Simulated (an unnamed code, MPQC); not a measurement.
# What r²SCAN and MP2 cost for C2O2

C2O2 (SMILES O=C=C=O) has 4 atoms, and is taken here as neutral and with spin multiplicity 1. A run at the MP2/aug-pcseg-1 level (92 basis functions) took 20 s in MPQC, on 1 thread of an AMD EPYC 7B13 (Zen 3), building on an earlier run.

Neighbour distances: C–O 1.18 Å, C–C 1.28 Å. Single points, computed with MPQC 2.3.1. Settings: started from an earlier run.

| Method | Basis | Energy (hartree) | Correlation energy (hartree) | HOMO–LUMO gap (eV) | Wall time | Hardware | Notes |
| --- | --- | --- | --- | --- | --- | --- | --- |
| HF | 3-21G (36 functions) | −224.06704 | – | 9.27 | 1.4 s | 1 thread, Arm Neoverse V2 | also forces |
| B3LYP | 6-31G* (56 functions) | −226.52522 | – | 1.46 | 35 s | 1 thread, Arm Neoverse V2 | also forces |
| MP2 | aug-pcseg-1 (92 functions) | −225.90200 | −0.62477 | – | 20 s | 1 thread, AMD EPYC 7B13 (Zen 3) | 4 frozen orbitals |

No ratio to HF/3-21G is drawn for B3LYP/6-31G* or MP2/aug-pcseg-1, since the runs differ in hardware or settings.

Neighbour distances: C–O 1.18 Å, C–C 1.28 Å. Single point, computed with the unnamed code. Settings: def2-SVP (56 functions); no search from other starts. r²SCAN-D4 took 4.8 s on 2 threads of an Arm Neoverse V2. Result: energy −226.24530 hartree.

The MP2/aug-pcseg-1 run was launched with `mpqc -o input.out input.in`.

Each time is the wall time of a single run on a host shared with other jobs, which makes it rough. The unnamed code was a development build of December 2026, and later builds may differ in speed. The results hold for the settings shown, and need not be converged.
